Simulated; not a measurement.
# CH7ClGeO2Si at 8 levels of theory: results, times and hardware

CH7ClGeO2Si (SMILES C[O][GeH]([Cl])[O][SiH3]) has 13 atoms, and is taken here as neutral and with spin multiplicity 1. A run at the CCSD(T)/def2-TZVPP level (323 basis functions) took 11 s, on one NVIDIA H100 GPU and 2 threads of an AMD EPYC 7R13 (Zen 3). Every run below took under a minute.

Neighbour distances include: Ge–Cl 2.15 Å, Ge–O 1.75 Å, Si–O 1.64 Å, C–O 1.42 Å. Single points, computed with an electronic-structure code. Each one ran with one NVIDIA H100 GPU and 2 threads of an AMD EPYC 7R13 (Zen 3).

| Method | Basis | Energy (hartree) | Correlation energy (hartree) | HOMO–LUMO gap (eV) | Dipole (D) | Wall time | Notes |
| --- | --- | --- | --- | --- | --- | --- | --- |
| PBE-D4 | def2-TZVPP (323 functions) | −3018.82032 | – | 5.63 | 0.65 | 5.5 s | also forces |
| r²SCAN-D4 | def2-TZVPP (323 functions) | −3019.53015 | – | 6.33 | 0.66 | 4.7 s | also forces |
| PBE0-D4 | def2-TZVPP (323 functions) | −3018.94997 | – | 8.21 | – | 4.2 s |  |
| ωB97M-V | def2-TZVPP (323 functions) | −3019.45929 | – | 12.44 | 0.58 | 9.5 s | also forces |
| ωB97X-V | def2-TZVPP (323 functions) | −3019.32839 | – | 12.80 | – | 8.0 s |  |
| B2PLYP | def2-TZVPP (323 functions) | −3018.93936 | – | – | – | 4.9 s | 22 frozen orbitals |
| MP2 | def2-QZVPP (610 functions) | −3017.34136 | −1.55170 | – | – | 6.5 s | 22 frozen orbitals |
| CCSD(T) | def2-TZVPP (323 functions) | −3017.02203 | −1.30631 | – | – | 11 s | 22 frozen orbitals |

No ratio to PBE-D4/def2-TZVPP is drawn for the higher levels, because of different settings or a GPU on a shared host.

The CCSD(T)/def2-TZVPP run was launched with `dft run in.yaml --threads 2 --pin off --events-out ev --progress --plain --max-ram 32768MiB --backend cuda --devices 0, --max-vram 18GiB`.

Each time is the wall time of a single run on a host shared with other jobs, which makes it rough. Other jobs may have used the GPU too. The times of the program are those of a development build of December 2026. Unless noted, its times include a search for a lower state from other starts. Results belong to these settings; their convergence is not shown here.
